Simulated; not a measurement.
# What r²SCAN and CCSD(T) cost for C2HAlO

C2HAlO (SMILES O=C=[C-][AlH+]) has 5 atoms, and is taken here as neutral and with spin multiplicity 1. A run at the CCSD(T)/def2-TZVPP level (149 basis functions) needed 8.1 s, on 1 thread of an Arm Neoverse V1. Every run below took under ten seconds.

Neighbour distances: Al–C 1.85 Å, C–O 1.17 Å, C–C 1.30 Å, Al–H 1.58 Å. Single points, computed with an electronic-structure code. Each one ran with 1 thread of an Arm Neoverse V1.

| Method | Basis | Energy (hartree) | Wall time | Notes |
| --- | --- | --- | --- | --- |
| r²SCAN-D4 | def2-SVP (65 functions) | −394.07791 | 1.4 s | no search from other starts |
| HF | STO-3G (25 functions) | −388.06139 | 0.12 s |  |

No ratio is drawn from the two times, since the runs differ in settings.

Another geometry was used too. Neighbour distances: Al–C 1.73 Å, C–O 1.17 Å, C–C 1.28 Å, Al–H 1.56 Å. Single point, computed with an electronic-structure code. Settings: def2-TZVPP (149 functions). CCSD(T) (8 frozen orbitals) took 8.1 s on 1 thread of an Arm Neoverse V1. Result: energy −393.71678 hartree, correlation energy −0.63233 hartree.

The CCSD(T)/def2-TZVPP run was launched with `dft run input.yaml --threads 1 --pin off --max-ram 2610MiB --events-out events.jsonl --progress --plain --runs-dir runs`.

Each time is the wall time of a single run on a shared host, where other jobs can slow it. The program was a development build of December 2026, and later builds may differ in speed. Unless noted, its times include a search for a lower state from other starts. The results hold for the settings shown, and need not be converged.
